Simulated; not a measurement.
# What HF and r²SCAN cost for GeH3Br

GeH3Br has 5 atoms, and is taken here as neutral and with spin multiplicity 1. A run at the r²SCAN-D4/def2-SVP level (79 basis functions) finished in 4.2 s, on 1 thread of an AMD EPYC (Zen 3).

Neighbour distances: Ge–Br 2.33 Å, Ge–H 1.67 Å. No bond of normal length joins GeHBr, H and H, which come within 0.80 Å. Single points, run with an electronic-structure code. Each one ran with 1 thread of an AMD EPYC (Zen 3).
- r²SCAN-D4 (def2-SVP, 79 functions; no search from other starts): 4.2 s; energy −4652.34397 hartree
- HF (STO-3G, 39 functions): 1.0 s; energy −4598.09051 hartree

No cost ratio is given, since the runs differ in settings.

The r²SCAN-D4/def2-SVP run was launched with `dft run input.yaml --threads 1 --pin off --max-ram 2610MiB --events-out events.jsonl --progress --plain --runs-dir runs`.

Times are wall-clock times, each measured once on a shared host, where other jobs can slow it. The program was a development build of December 2026, and later builds may differ in speed. Unless noted, its times include a search for a lower state from other starts. Results belong to these settings; their convergence is not shown here.
